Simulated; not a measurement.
# The cost of calculations on Ga2PH

Ga2PH has 4 atoms, and is taken here as neutral and with spin multiplicity 5, which need not be its ground state. A run at the RPA@PBE/cc-pVDZ level (77 basis functions) needed 36 s, on 1 thread of an Arm Neoverse V1. Every run below took under five minutes.

Neighbour distances: Ga–Ga 2.62 Å, Ga–P 2.29 Å, Ga–H 1.82 Å. Single points, run with an electronic-structure code. Settings: cc-pVDZ (77 functions); unrestricted. Hardware for each run: 1 thread of an Arm Neoverse V1.

| Method | Energy (hartree) | Correlation energy (hartree) | Wall time | Notes |
| --- | --- | --- | --- | --- |
| PBE | −4190.73309 | – | 21 s |  |
| B97M-V | −4190.63411 | – | 88 s |  |
| r²SCAN | −4191.42403 | – | 51 s |  |
| HF | −4187.65642 | – | 12 s |  |
| B3LYP | −4191.58115 | – | 8.5 s |  |
| PBE0 | −4190.83998 | – | 9.0 s |  |
| ωB97M-V | −4191.23321 | – | 34 s |  |
| B2PLYP | −4190.49613 | – | 12 s | 33 frozen orbitals |
| RPA@PBE | −4187.97181 | −0.36814 | 36 s | 33 frozen orbitals |

No ratio to PBE is drawn for the higher levels, because of searches for a lower state.

The RPA@PBE run was launched with `dft run in.yaml --threads 1 --pin off --events-out ev --progress --plain --max-ram 2393MiB`.

Each time is the wall time of a single run on a host shared with other jobs, which makes it rough. The times of the program are those of a development build of December 2026. Unless noted, its times include a search for a lower state from other starts. The results hold for the settings shown, and need not be converged.
